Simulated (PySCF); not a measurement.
# The cost of calculations on CuB2AsH5

CuB2AsH5 has 9 atoms, and is taken here with a charge of +1 and with spin multiplicity 1. A run at the B3LYP-D3(BJ)/def2-TZVP level (185 basis functions) took 31 s in PySCF, on 1 thread of an AMD EPYC. Every run below took under a minute.

Neighbour distances include: Cu–As 2.30 Å, B–As 2.02 Å, B–B 1.64 Å, As–H 1.50 Å. Single points, run with PySCF 2.14.0 (with in-house routines). Settings: density fitting. Each one ran with 1 thread of an AMD EPYC.

| Method | Basis | Energy (hartree) | HOMO–LUMO gap (eV) | Wall time | Notes |
| --- | --- | --- | --- | --- | --- |
| HF | def2-TZVPD (221 functions) | −3925.18438 | 11.10 | 9.1 s |  |
| B3LYP-D3(BJ) | def2-TZVP (185 functions) | −3928.94615 | 4.80 | 31 s | also fields on a grid |

No cost ratio is given, since the runs differ in settings.

Times are wall-clock times, each measured once on a shared host, where other jobs can slow it. Results belong to these settings; their convergence is not shown here.
